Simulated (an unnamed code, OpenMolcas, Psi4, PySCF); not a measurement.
# GeH4O2: results and run times by method

GeH4O2 (SMILES [OH][GeH2][OH]) has 7 atoms, and is taken here as neutral and with spin multiplicity 1. A run at the CCSD(T)/cc-pVDZ level (75 basis functions) needed 12 s in the unnamed code, on 1 thread of an Arm Neoverse V2.

Neighbour distances: Ge–O 1.77 to 1.78 Å, Ge–H 1.52 to 1.54 Å, O–H 0.96 Å. Single points, run with the unnamed code. Settings: cc-pVDZ (75 functions). Hardware for each run: 1 thread of an Arm Neoverse V2.

| Method | Energy (hartree) | Correlation energy (hartree) | HOMO–LUMO gap (eV) | Wall time | Notes |
| --- | --- | --- | --- | --- | --- |
| BLYP | −2229.87649 | – | 6.43 | 4.8 s |  |
| PBE | −2229.37623 | – | 6.55 | 4.8 s |  |
| r²SCAN | −2229.77520 | – | 7.51 | 9.9 s |  |
| HF | −2227.43200 | – | 16.63 | 2.1 s |  |
| HSE06 | −2229.43011 | – | 8.49 | 6.0 s |  |
| PBE0 | −2229.43622 | – | 9.28 | 5.4 s |  |
| ωB97M-V | −2229.69075 | – | 13.48 | 48 s |  |
| PBE-QIDH | −2229.00636 | – | – | 7.2 s | 11 frozen orbitals |
| MP2 | −2227.93177 | −0.49977 | – | 2.4 s | 11 frozen orbitals |
| RPA@PBE | −2228.17636 | −0.78846 | – | 7.8 s | 11 frozen orbitals |
| CCSD(T) | −2227.96713 | −0.53512 | – | 12 s | 11 frozen orbitals |

On like hardware and at like settings, PBE-QIDH took about 1.5 times as long as PBE, MP2 about 0.50 times and RPA@PBE about 1.6 times. A ratio under one can come from fewer iterations or a quieter host. No ratio to PBE is drawn for r²SCAN or CCSD(T), since the runs differ in settings. MP2 gives 93 % of the correlation energy of CCSD(T).

The geometry is the same as above. Single points, run with Psi4 1.11. Settings: cc-pVDZ (75 functions).

| Method | Energy (hartree) | Correlation energy (hartree) | HOMO–LUMO gap (eV) | Dipole (D) | Hardware | Notes |
| --- | --- | --- | --- | --- | --- | --- |
| PBE | −2229.37623 | – | 6.55 | 2.45 | 1 thread, AMD EPYC 9R45 (Zen 5) | also forces |
| r²SCAN | −2229.77504 | – | 7.51 | 2.55 | 1 thread, AMD EPYC 9R45 (Zen 5) | also forces |
| HF | −2227.43200 | – | 16.63 | 2.89 | 1 thread, AMD EPYC 9R45 (Zen 5) | also forces |
| B3LYP | −2229.90527 | – | 8.61 | 2.56 | 1 thread, AMD EPYC 7R43 (Zen 3) | also forces |
| B2PLYP | −2229.31818 | – | – | – | 1 thread, AMD EPYC 7R43 (Zen 3) | 11 frozen orbitals; density fitting for correlation |
| MP2 | −2227.93177 | −0.49977 | – | – | 1 thread, AMD EPYC 9R45 (Zen 5) | 11 frozen orbitals |
| MP3 | −2227.94430 | −0.51230 | – | – | 1 thread, Intel Xeon 6975P-C (Granite Rapids) | 11 frozen orbitals |
| CCSD | −2227.95537 | −0.52337 | – | – | 1 thread, AMD EPYC 9R45 (Zen 5) | 11 frozen orbitals |

MP2 gives 95 % of the correlation energy of CCSD.

The geometry is the same as above. Single points, run with PySCF 2.14.0. Settings: cc-pVDZ (75 functions). Each run used 1 thread of an Arm Neoverse V2.

| Method | Energy (hartree) | Correlation energy (hartree) | HOMO–LUMO gap (eV) | Dipole (D) | Notes |
| --- | --- | --- | --- | --- | --- |
| PBE | −2229.37623 | – | 6.55 | 2.45 |  |
| r²SCAN | −2229.77520 | – | 7.51 | 2.55 |  |
| PBE0 | −2229.43622 | – | 9.28 | 2.59 |  |
| B2PLYP | −2229.31818 | – | – | – | 11 frozen orbitals |
| CCSD(T) | −2227.96713 | −0.53512 | – | – | 11 frozen orbitals |

The geometry is the same as above. Single points, run with OpenMolcas 26.06. Settings: cc-pVDZ (75 functions). Hardware for each run: 1 thread of an Intel Xeon Platinum 8259CL (Cascade Lake).

| Method | Energy (hartree) | Correlation energy (hartree) | HOMO–LUMO gap (eV) | Dipole (D) | Notes |
| --- | --- | --- | --- | --- | --- |
| PBE | −2229.37622 | – | 6.55 | 2.45 | also forces |
| r²SCAN | −2229.77509 | – | 7.51 | 2.55 | also forces |
| HF | −2227.43200 | – | 16.63 | 2.89 | also forces |
| PBE0 | −2229.43622 | – | 9.28 | 2.59 | also forces |
| B2PLYP | −2229.31818 | – | – | – | 11 frozen orbitals |
| MP2 | −2227.93177 | −0.49977 | – | – | 11 frozen orbitals |
| CCSD(T) | −2227.96713 | −0.53512 | – | – | 11 frozen orbitals |

MP2 gives 93 % of the correlation energy of CCSD(T).

The CCSD(T) (unnamed code) run was launched with `dft run run.yaml --threads 1 --pin off --max-ram 3480MiB --events-out events.jsonl --progress --plain --runs-dir runs`.

Times are wall-clock times, each measured once on a shared host, where other jobs can slow it. The unnamed code was a development build of December 2026, and later builds may differ in speed. Unless noted, its times include a search for a lower state from other starts. The results hold for the settings shown, and need not be converged.
